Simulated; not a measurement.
# The cost of calculations on YBr3

YBr3 has 4 atoms, and is taken here as neutral and with spin multiplicity 3, which need not be its ground state. A run at the PBE0-D4/def2-TZVP level (184 basis functions) took 11 s, on 4 threads of an Arm Neoverse V2. Every run below took under a minute.

Neighbour distances: Y–Br 2.59 Å. Single points, computed with an electronic-structure code. Settings: def2-TZVP (184 functions); unrestricted; no search from other starts; core potential. Each run used 4 threads of an Arm Neoverse V2.
- PBE-D4 (started from an earlier run): 4.8 s; energy −7759.76386 hartree
- r²SCAN-D4 (started from an earlier run): 27 s; energy −7760.88978 hartree
- PBE0-D4: 11 s; energy −7760.00383 hartree

No ratio to PBE-D4 is drawn for r²SCAN-D4 or PBE0-D4, because of different settings or a start from an earlier run.

The PBE0-D4 run was launched with `dft run in.yaml --threads 4 --pin off --events-out ev --progress --plain --max-ram 3916MiB`.

Times are wall-clock times, each measured once on a shared host, where other jobs can slow it. The program was a development build of December 2026, and later builds may differ in speed. Results belong to these settings; their convergence is not shown here.
